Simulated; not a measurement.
# What HF and r²SCAN cost for AlSiNH4ClF

AlSiNH4ClF has 9 atoms, and is taken here as neutral and with spin multiplicity 1. A run at the r²SCAN-D4/def2-SVP level (102 basis functions) finished in 1.7 s, on 2 threads of an Intel Xeon Platinum 8259CL (Cascade Lake). Every run below took under ten seconds.

Neighbour distances include: Al–Cl 2.05 Å, Al–Si 2.42 Å, Al–F 1.67 Å, Si–N 1.62 Å. No bond of normal length joins AlSiNH2ClF, H and H, which come within 0.81 Å. Single points, computed with an electronic-structure code. Each run used 2 threads of an Intel Xeon Platinum 8259CL (Cascade Lake).

| Method | Basis | Energy (hartree) | Wall time | Notes |
| --- | --- | --- | --- | --- |
| r²SCAN-D4 | def2-SVP (102 functions) | −1148.60692 | 1.7 s | no search from other starts |
| HF | STO-3G (41 functions) | −1133.29764 | 0.24 s |  |

No cost ratio is given, since the runs differ in settings.

The r²SCAN-D4/def2-SVP run was launched with `dft run input.yaml --threads 2 --pin off --max-ram 4350MiB --events-out events.jsonl --progress --plain --runs-dir runs`.

Each time is the wall time of a single run on a host shared with other jobs, which makes it rough. The times of the program are those of a development build of December 2026. Unless noted, its times include a search for a lower state from other starts. Results belong to these settings; their convergence is not shown here.
